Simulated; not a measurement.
# CH9NOSSi2 at 3 levels of theory: results, times and hardware

CH9NOSSi2 (SMILES NC([SiH3])(S)O[SiH3]) has 15 atoms, and is taken here as neutral and with spin multiplicity 1. A geometry optimisation at the B3LYP/def2-SVP level (141 basis functions) took 88 s, on 2 threads of an AMD EPYC 9R14 (Zen 4). Every run below took under five minutes.

Neighbour distances at the start include: C–S 1.81 Å, Si–O 1.68 Å, Si–C 1.92 Å, C–O 1.43 Å. Geometry optimisations, run with an electronic-structure code.

| Method | Basis | Energy (hartree) | Dipole (D) | Wall time | Hardware | Notes |
| --- | --- | --- | --- | --- | --- | --- |
| PBE-D4 | STO-3G (51 functions) | −1136.60238 | 2.78 | 87 s | 1 thread, Intel Xeon 6975P-C (Granite Rapids) | no search from other starts |
| B3LYP | def2-SVP (141 functions) | −1150.30016 | 1.32 | 88 s | 2 threads, AMD EPYC 9R14 (Zen 4) |  |
| PBE0-D4 | def2-SVP (141 functions) | −1149.67816 | 1.43 | 77 s | 2 threads, Intel Xeon Platinum 8488C (Sapphire Rapids) |  |

No ratio to PBE-D4/STO-3G is drawn for B3LYP/def2-SVP or PBE0-D4/def2-SVP, since the runs differ in hardware and settings.

The B3LYP/def2-SVP run was launched with `dft run input.yaml --threads 2 --pin off --max-ram 3072MiB --backend cpu --events-out ev --progress --plain --runs-dir out`.

Times are wall-clock times, each measured once on a shared host, where other jobs can slow it. The times of the program are those of a development build of December 2026. Unless noted, its times include a search for a lower state from other starts. Results belong to these settings; their convergence is not shown here.
